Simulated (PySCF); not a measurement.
# How long does PBE0 take for C6H6F8?

C6H6F8 (SMILES FC(CCC(F)(F)F)C(F)C(F)(F)F) has 20 atoms, and is taken here as neutral and with spin multiplicity 1. An NMR calculation at the PBE0/6-31G* level (208 basis functions) finished in 39 s in PySCF, on 1 thread of an AMD EPYC 7B13 (Zen 3). Every run below took under a minute.

Neighbour distances: C–F 1.33 to 1.38 Å, C–C 1.52 to 1.54 Å, C–H 1.09 to 1.10 Å. NMR calculation, run with PySCF 2.14.0 (with in-house routines). Settings: 6-31G* (208 functions); density fitting. PBE0 took 39 s on 1 thread of an AMD EPYC 7B13 (Zen 3). Result: mean C shielding 115.0 ppm, mean H shielding 29.15 ppm, HOMO–LUMO gap 11.57 eV.

Another geometry was used too. Neighbour distances: C–F 1.33 to 1.37 Å, C–C 1.51 to 1.54 Å, C–H 1.09 to 1.10 Å. NMR calculation, run with PySCF 2.14.0 (with in-house routines). Settings: 6-31G* (208 functions); density fitting. OPBE took 59 s on 1 thread of an AMD EPYC 7B13 (Zen 3). Result: mean C shielding 113.9 ppm, mean H shielding 29.34 ppm, HOMO–LUMO gap 8.18 eV.

Each time is the wall time of a single run on a shared host, where other jobs can slow it. Results belong to these settings; their convergence is not shown here.
